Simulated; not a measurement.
In9Sb10H26 at 6 levels of theory: results, times and hardware

In9Sb10H26 has 45 atoms, and is taken here with a charge of +1 and with spin multiplicity 1. A run at the RPA@PBE/def2-SVP level (624 basis functions) finished in 19 s, on one NVIDIA H100 GPU and 4 threads of an AMD EPYC 7R13 (Zen 3), building on an earlier run.

Neighbour distances: In–Sb 2.81 to 2.98 Å, Sb–H 1.70 to 1.71 Å, In–H 1.71 to 1.74 Å. Single points, computed with an electronic-structure code. Settings: def2-SVP (624 functions); no search from other starts; core potential; started from an earlier run. Hardware for each run: one NVIDIA H100 GPU and 4 threads of an AMD EPYC 7R13 (Zen 3).

Method     Energy (hartree)  Correlation energy (hartree)  HOMO–LUMO gap (eV)  Wall time  Notes
PBE-D4     −4129.40760       –                             2.69                6.5 s      density fitting; also forces
r²SCAN-D4  −4131.01040       –                             3.02                6.0 s      density fitting
PBE0-D4    −4129.57456       –                             4.16                5.5 s      density fitting
ωB97M-V    −4128.47307       –                             7.37                13 s       density fitting
MP2        −4112.73087       −2.10800                      –                   11 s       76 frozen orbitals
RPA@PBE    −4114.04085       −3.76489                      –                   19 s       76 frozen orbitals

No ratio to PBE-D4 is drawn for the higher levels, since the runs differ in settings.

The RPA@PBE run was launched with:
    dft run in.yaml --threads 4 --pin off --events-out ev --progress --plain --max-ram 41984MiB --backend cuda --devices 0, --max-vram 37GiB

Times are wall-clock times, each measured once on a host shared with other jobs, which makes it rough. Other jobs may have used the GPU too. The program was a development build of December 2026, and later builds may differ in speed. The results hold for the settings shown, and need not be converged.
